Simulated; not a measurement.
# What PBE and CCSD(T) cost for NaSiH3O

NaSiH3O has 6 atoms, and is taken here as neutral and with spin multiplicity 1. A run at the CCSD(T)/def2-TZVPP level (147 basis functions) finished in 25 s, on 2 threads of an Arm Neoverse V2. Every run below took under a minute.

Neighbour distances: Na–Si 2.84 Å, Si–O 2.18 Å, Si–H 1.54 Å, O–H 0.96 Å. Single points, computed with an electronic-structure code. Settings: def2-TZVPP (147 functions). Each run used 2 threads of an Arm Neoverse V2.

| Method | Energy (hartree) | Correlation energy (hartree) | HOMO–LUMO gap (eV) | Wall time | Notes |
| --- | --- | --- | --- | --- | --- |
| PBE-D4 | −528.44735 | – | – | 2.3 s |  |
| r²SCAN-D4 | −528.68565 | – | – | 3.6 s |  |
| B3LYP-D4 | −528.83295 | – | – | 2.1 s |  |
| PBE0-D4 | −528.48307 | – | 2.44 | 2.0 s |  |
| ωB97M-V | −528.72014 | – | – | 8.5 s |  |
| CCSD(T) | −527.95726 | −0.60012 | – | 25 s | 7 frozen orbitals |

At the same numerical settings on the same kind of machine, r²SCAN-D4 took about 1.6 times as long as PBE-D4, ωB97M-V about 3.7 times and CCSD(T) about 11 times.

The CCSD(T) run was launched with `dft run in.yaml --threads 2 --pin off --events-out ev --progress --plain --max-ram 4352MiB`.

Times are wall-clock times, each measured once on a shared host, where other jobs can slow it. The program was a development build of December 2026, and later builds may differ in speed. Unless noted, its times include a search for a lower state from other starts. The results hold for the settings shown, and need not be converged.
